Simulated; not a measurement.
# Timings for CaPd5: PBE, r²SCAN and more

The system is a crystal of composition CaPd5. A relaxation of cell and atoms at the r²SCAN level (6 atoms, 6×6×6 k mesh) needed 2.0 min, on 1 thread of an Arm Neoverse V1. Every run below took under five minutes.

Starting cell: 6 atoms, space group P6/mmm, edges of 5.147, 5.147 and 4.224 Å, angles of 90°, 90° and 120°, 16.15 Å³ per atom. Relaxations of cell and atoms, run with an electronic-structure code. Settings: no spin polarisation.

| Method | Basis | k mesh | Relaxed volume (Å³/atom) | Gap (eV) | Wall time | Hardware |
| --- | --- | --- | --- | --- | --- | --- |
| PBE | PAW, 420 eV | 6×6×4 | 18.38 | none | 36 s | 1 thread, Arm Neoverse V2 |
| PBEsol | PAW, 420 eV | 6×6×6 | 17.48 | none | 62 s | 1 thread, Arm Neoverse V1 |
| r²SCAN | PAW, 500 eV | 6×6×6 | 17.88 | none | 2.0 min | 1 thread, Arm Neoverse V1 |

No ratio to PBE is drawn for r²SCAN, since the runs differ in hardware and settings.

The r²SCAN run was launched with `dft run input.yaml --threads 1 --pin off --max-ram 2560MiB --backend cpu --events-out ev --progress --plain --runs-dir out`.

Times are wall-clock times, each measured once on a host shared with other jobs, which makes it rough. The program was a development build of December 2026, and later builds may differ in speed. Results belong to these settings; their convergence is not shown here.
